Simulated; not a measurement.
# How long does PBE0 take for Si32H36?

Si32H36 has 68 atoms, and is taken here as neutral and with spin multiplicity 3, which need not be its ground state. A run at the PBE0-D4/def2-TZVP level (1400 basis functions) took 66 s, on one NVIDIA H100 GPU and 10 threads of an AMD EPYC 7R13 (Zen 3). Every run below took under five minutes.

Neighbour distances: Si–Si 2.35 to 2.36 Å, Si–H 1.50 to 1.51 Å. Single points, computed with an electronic-structure code. Settings: def2-TZVP (1400 functions); unrestricted; no search from other starts; density fitting. Hardware for each run: one NVIDIA H100 GPU and 10 threads of an AMD EPYC 7R13 (Zen 3).

| Method | Energy (hartree) | Wall time | Notes |
| --- | --- | --- | --- |
| PBE-D4 | −9281.50987 | 36 s | started from an earlier run |
| PBE0-D4 | −9282.39033 | 66 s |  |

No cost ratio is given, since the runs differ in settings.

The PBE0-D4 run was launched with `dft run in.yaml --threads 10 --pin off --events-out ev --progress --plain --max-ram 110592MiB --backend cuda --devices 0, --max-vram 75GiB`.

Times are wall-clock times, each measured once on a shared host, where other jobs can slow it. The times of the program are those of a development build of December 2026. Results belong to these settings; their convergence is not shown here.
